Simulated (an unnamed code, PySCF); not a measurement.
# How long does CCSD(T) take for C2H3FOS?

C2H3FOS (SMILES FC1(S)CO1) has 8 atoms, and is taken here as neutral and with spin multiplicity 1. A run at the CCSD(T)/def2-TZVPP level (208 basis functions) finished in 2.1 min in the unnamed code, on 2 threads of an Arm Neoverse V2.

Neighbour distances include: C–S 1.78 Å, C–F 1.35 Å, C–O 1.37 to 1.44 Å, C–C 1.45 Å. Single points, computed with the unnamed code. Each one ran with 2 threads of an Arm Neoverse V2.

| Method | Basis | Energy (hartree) | Correlation energy (hartree) | HOMO–LUMO gap (eV) | Dipole (D) | Wall time | Notes |
| --- | --- | --- | --- | --- | --- | --- | --- |
| BLYP-D4 | def2-TZVPP (208 functions) | −651.30461 | – | 5.40 | – | 2.3 s |  |
| revPBE-D4 | def2-TZVPP (208 functions) | −651.21677 | – | 5.50 | – | 2.4 s |  |
| B97M-V | def2-TZVPP (208 functions) | −651.18709 | – | 6.12 | – | 13 s |  |
| r²SCAN-D4 | def2-TZVPP (208 functions) | −651.19809 | – | 6.07 | 1.17 | 6.5 s | also forces |
| HSE06-D4 | def2-TZVPP (208 functions) | −650.92738 | – | 7.04 | – | 3.7 s |  |
| LC-ωPBE | def2-TZVPP (208 functions) | −651.08423 | – | 13.02 | – | 3.0 s |  |
| PBE0-D4 | def2-TZVPP (208 functions) | −650.94659 | – | 7.84 | – | 3.4 s |  |
| PBE-QIDH | def2-TZVPP (208 functions) | −650.81786 | – | – | – | 6.5 s | 9 frozen orbitals |
| MP2 | def2-QZVPP (388 functions) | −650.45851 | −1.06118 | – | – | 23 s | 9 frozen orbitals |
| RPA@PBE | def2-TZVPP (208 functions) | −650.84907 | −1.53604 | – | – | 6.0 s | 9 frozen orbitals |
| CCSD(T) | def2-TZVPP (208 functions) | −650.42428 | −1.04942 | – | – | 2.1 min | 9 frozen orbitals |

At the same numerical settings on the same kind of machine, PBE-QIDH/def2-TZVPP took about 2.9 times as long as BLYP-D4/def2-TZVPP, RPA@PBE/def2-TZVPP about 2.7 times and CCSD(T)/def2-TZVPP about 56 times. No ratio to BLYP-D4/def2-TZVPP is drawn for r²SCAN-D4/def2-TZVPP or MP2/def2-QZVPP, since the runs differ in settings.

Neighbour distances include: C–S 1.78 Å, C–F 1.35 Å, C–O 1.37 to 1.44 Å, C–C 1.45 Å. Single points, run with PySCF 2.14.0.

| Method | Basis | Energy (hartree) | Correlation energy (hartree) | HOMO–LUMO gap (eV) | Dipole (D) | Notes |
| --- | --- | --- | --- | --- | --- | --- |
| PBE | 6-311G** (116 functions) | −650.86144 | – | 5.53 | 1.01 | also forces |
| r²SCAN | 6-31G** (89 functions) | −651.04816 | – | 6.18 | 0.96 | also forces |
| HF | def2-SVP (89 functions) | −648.92817 | – | 15.08 | 1.58 | also forces |
| PBE0 | def2-SVP (89 functions) | −650.50400 | – | 8.26 | 1.12 | also forces |
| G₀W₀@B3LYP | def2-SVP (89 functions) | – | – | 12.95 | – |  |
| CCSD(T) | 6-31G** (89 functions) | −650.02865 | −0.79358 | – | – | 9 frozen orbitals |

The GW gap is that between quasiparticle levels.

The CCSD(T)/def2-TZVPP run was launched with `dft run in.yaml --threads 2 --pin off --events-out ev --progress --plain --max-ram 4352MiB`.

Times are wall-clock times, each measured once on a host shared with other jobs, which makes it rough. The unnamed code was a development build of December 2026, and later builds may differ in speed. Unless noted, its times include a search for a lower state from other starts. Results belong to these settings; their convergence is not shown here.
